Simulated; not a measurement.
# Timings for CH6Si2: PBE, CCSD(T) and more

CH6Si2 has 9 atoms, and is taken here as neutral and with spin multiplicity 1. A run at the CCSD(T)/def2-TZVPP level (199 basis functions) needed 63 s, on 2 threads of an Arm Neoverse N1.

Neighbour distances: Si–C 1.67 Å, Si–H 1.48 Å, H–H 0.75 Å. No bond of normal length joins CH4Si2 and H2, which come within 3.27 Å. Single points, computed with an electronic-structure code. Settings: def2-TZVPP (199 functions). Each one ran with 2 threads of an Arm Neoverse N1.
- PBE-D4: 3.0 s; energy −620.22583 hartree
- r²SCAN-D4: 7.0 s; energy −620.50158 hartree
- B3LYP-D4: 3.8 s; energy −620.64596 hartree
- PBE0-D4: 4.4 s; energy −620.28204 hartree, HOMO–LUMO gap 5.10 eV
- ωB97M-V: 14 s; energy −620.50068 hartree
- CCSD(T) (11 frozen orbitals): 63 s; energy −619.59603 hartree, correlation energy −0.49488 hartree

At the same numerical settings on the same kind of machine, r²SCAN-D4 took about 2.4 times as long as PBE-D4, ωB97M-V about 4.6 times and CCSD(T) about 21 times.

The CCSD(T) run was launched with `dft run in.yaml --threads 2 --pin off --events-out ev --progress --plain --max-ram 4352MiB`.

Each time is the wall time of a single run on a shared host, where other jobs can slow it. The program was a development build of December 2026, and later builds may differ in speed. Unless noted, its times include a search for a lower state from other starts. The results hold for the settings shown, and need not be converged.
